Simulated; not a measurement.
# Ru27CH3 at 3 levels of theory: results, times and hardware

The system is a slab of composition Ru27CH3. A run at the r²SCAN+rVV10 level (31 atoms, 3×3×1 k mesh) needed 2.5 min, on 8 threads of an Intel Xeon Platinum 8259CL (Cascade Lake).

Cell: 31 atoms, edges of 8.100, 8.100 and 20.777 Å, angles of 90°, 90° and 60°. Single points with forces, run with an electronic-structure code. Settings: a 3×3×1 k mesh; no spin polarisation. Each run used 8 threads of an Intel Xeon Platinum 8259CL (Cascade Lake).
- LDA (plane waves to 420 eV with PAW): 30 s; no gap, largest force 1.334 eV/Å
- revPBE-D3(BJ) (plane waves to 420 eV with PAW): 29 s; no gap, largest force 0.803 eV/Å
- r²SCAN+rVV10 (plane waves to 500 eV with PAW): 2.5 min; no gap, largest force 1.029 eV/Å

No ratio to LDA is drawn for r²SCAN+rVV10, since the runs differ in settings. The forces show that the atoms are well away from equilibrium.

The r²SCAN+rVV10 run was launched with `dft run input.yaml --threads 8 --pin off --max-ram 15360MiB --backend cpu --events-out ev --progress --plain --runs-dir out`.

Each time is the wall time of a single run on a shared host, where other jobs can slow it. The times of the program are those of a development build of December 2026. The results hold for the settings shown, and need not be converged.
